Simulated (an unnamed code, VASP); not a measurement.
# The cost of calculations on NH4F

The system is a crystal of composition NH4F. A relaxation of cell and atoms at the r²SCAN+rVV10 level (6 atoms, 10×10×10 k mesh) took 16 s in the unnamed code, on 2 threads of an AMD EPYC 7R13 (Zen 3).

Starting cell: 6 atoms, space group R-3m, edges of 4.525 Å, angles of 34.7°, 4.47 Å³ per atom. Relaxation of cell and atoms, run with the unnamed code. Settings: plane waves to 500 eV with PAW; a 10×10×10 k mesh; no spin polarisation. r²SCAN+rVV10 took 16 s on 2 threads of an AMD EPYC 7R13 (Zen 3). Result: relaxed volume 4.49 Å³/atom, gap 1.23 eV.

Another cell: 12 atoms, edges of 4.309, 4.309 and 7.765 Å, angles of 63.8°, 63.8° and 55.8°, 8.61 Å³ per atom. Single point with forces and stress, computed with VASP 6.6.1. Settings: plane waves to 600 eV with PAW (F, H, N); an 8×8×4 k mesh; no spin polarisation; PBEsol. Result: gap 6.11 eV, pressure −0.2 GPa, largest force 0.022 eV/Å.

The r²SCAN+rVV10 run was launched with `dft run input.yaml --threads 2 --pin off --max-ram 20275MiB --backend cpu --events-out ev --progress --plain --runs-dir out`.

Each time is the wall time of a single run on a shared host, where other jobs can slow it. The times of the unnamed code are those of a development build of December 2026. Gaps are read on the k mesh, which can miss the band edges. Results belong to these settings; their convergence is not shown here.
